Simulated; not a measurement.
# C11H14 at 2 levels of theory: results, times and hardware

C11H14 (SMILES CC1(C)CCc2ccccc21) has 25 atoms, and is taken here as neutral and with spin multiplicity 3, which need not be its ground state. A run at the PBE-QIDH/cc-pVDZ level (224 basis functions) needed 49 s, on 4 threads of an AMD EPYC 7R13 (Zen 3). Every run below took under five minutes.

Neighbour distances: C–C 1.39 to 1.55 Å, C–H 1.08 to 1.10 Å. Single point with forces, computed with an electronic-structure code. Settings: def2-TZVP (425 functions); unrestricted. B3LYP-D4 took 2.8 min on 4 threads of an Intel Xeon Platinum 8488C (Sapphire Rapids). Result: energy −427.65955 hartree, dipole 0.55 D.

Another geometry was used too. Neighbour distances: C–C 1.18 to 1.68 Å, C–H 0.90 to 1.31 Å. The geometry need not be a minimum. Single point with forces, run with an electronic-structure code. Settings: cc-pVDZ (224 functions); unrestricted. PBE-QIDH (11 frozen orbitals) took 49 s on 4 threads of an AMD EPYC 7R13 (Zen 3). Result: energy −426.49755 hartree.

The PBE-QIDH/cc-pVDZ run was launched with `dft run in.yaml --threads 4 --pin off --events-out ev --progress --plain --max-ram 66560MiB --backend cpu`.

Each time is the wall time of a single run on a shared host, where other jobs can slow it. The times of the program are those of a development build of December 2026. Unless noted, its times include a search for a lower state from other starts. The results hold for the settings shown, and need not be converged.
